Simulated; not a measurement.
# Timings for Si12O23: PBE, HSE06 and more

The system is a supercell of composition Si12O23 with a charge of +1 per cell. A run at the HSE06 level (35 atoms, 1×1×1 shifted k mesh) took 48 s, on one NVIDIA H100 GPU and 2 threads of an AMD EPYC 7R13 (Zen 3), building on an earlier run.

Cell: 35 atoms, edges of 7.454, 7.454 and 10.042 Å, angles of 70.3°, 70.3° and 71.4°, 13.75 Å³ per atom. Single points with forces, computed with an electronic-structure code. Settings: a 1×1×1 shifted k mesh; spin-polarised; total moment held. Each run used one NVIDIA H100 GPU and 2 threads of an AMD EPYC 7R13 (Zen 3).
- PBE (plane waves to 550 eV with PAW (an earlier set)): 17 s; gap 1.33 eV, largest force 0.018 eV/Å, net moment 1.00 μB
- r²SCAN (plane waves to 500 eV with PAW (an earlier set)): 12 s; gap 2.14 eV, largest force 0.456 eV/Å, net moment 1.00 μB
- HSE06 (plane waves to 420 eV with PAW (an earlier set); started from an earlier run; also populations, field gradients and analysis of states): 48 s; gap 2.73 eV, largest force 0.616 eV/Å, net moment 1.00 μB

No ratio to PBE is drawn for r²SCAN or HSE06, since the runs differ in settings.

Each time is the wall time of a single run on a host shared with other jobs, which makes it rough. Other jobs may have used the GPU too. The program was a development build of December 2026, and later builds may differ in speed. With spin, its times can include a search for a lower state. Gaps lie between the cell's highest filled and lowest empty level on the k mesh. The 1×1×1 mesh is coarse, and a denser one would cost more. Results belong to these settings; their convergence is not shown here.
